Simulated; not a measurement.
The cost of calculations on Ni2O2

Ni2O2 has 4 atoms, and is taken here as neutral and with spin multiplicity 1. A run at the PBE0-D4/def2-TZVP level (152 basis functions) needed 3.1 s, on 4 threads of an Arm Neoverse V2, building on an earlier run.

Neighbour distances: Ni–Ni 2.15 Å, Ni–O 1.78 Å, O–O 1.34 Å. Single points, run with an electronic-structure code. Settings: def2-TZVP (152 functions); no search from other starts; started from an earlier run. Each run used 4 threads of an Arm Neoverse V2.

Method     Energy (hartree)  HOMO–LUMO gap (eV)  Dipole (D)  Wall time  Notes
PBE-D4     −3166.46136       0.18                2.81        1.8 s      also forces
r²SCAN-D4  −3166.93855       0.48                –           3.1 s
LC-ωPBE    −3166.48119       7.23                –           4.7 s
PBE0-D4    −3166.35296       2.67                –           3.1 s
ωB97X-V    −3166.60497       6.91                –           16 s

No ratio to PBE-D4 is drawn for the higher levels, since the runs differ in settings.

The PBE0-D4 run was launched with:
    dft run in.yaml --threads 4 --pin off --events-out ev --progress --plain --max-ram 3916MiB

Times are wall-clock times, each measured once on a host shared with other jobs, which makes it rough. The program was a development build of December 2026, and later builds may differ in speed. The results hold for the settings shown, and need not be converged.
